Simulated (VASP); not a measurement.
# HfF2: results and run times by method

The system is a crystal of composition HfF2. A relaxation of cell and atoms at the r²SCAN level (6 atoms, 5×5×5 k mesh) took 20 min in VASP, with 1 MPI rank on an AMD EPYC (Zen 3).

Starting cell: 6 atoms, space group Fd-3m, edges of 5.026 Å, angles of 60°, 14.96 Å³ per atom. Relaxations of cell and atoms, computed with VASP 6.6.1. Settings: a 5×5×5 k mesh.

| Method | Basis | Relaxed volume (Å³/atom) | Gap (eV) | Net moment (μB) | Wall time | Hardware | Notes |
| --- | --- | --- | --- | --- | --- | --- | --- |
| RPBE | PAW (F, Hf_pv), 600 eV | 13.27 | none | 3.88 | 4.9 min | 1 MPI rank, AMD EPYC 7R13 (Zen 3) | spin-polarised; also populations |
| r²SCAN | PAW (F, Hf_pv), 660 eV | 11.74 | none | – | 20 min | 1 MPI rank, AMD EPYC (Zen 3) | no spin polarisation |

No cost ratio is given, since the runs differ in hardware and settings. The time of r²SCAN includes a first relaxation with PBE, which took 6.8 min. A busy host probably lengthened the run of RPBE.

Each step of the r²SCAN run was launched with `mpirun -np 1 vasp_std > vasp.out`.

Times are wall-clock times, each measured once on a host shared with other jobs, which makes it rough. The results hold for the settings shown, and need not be converged.
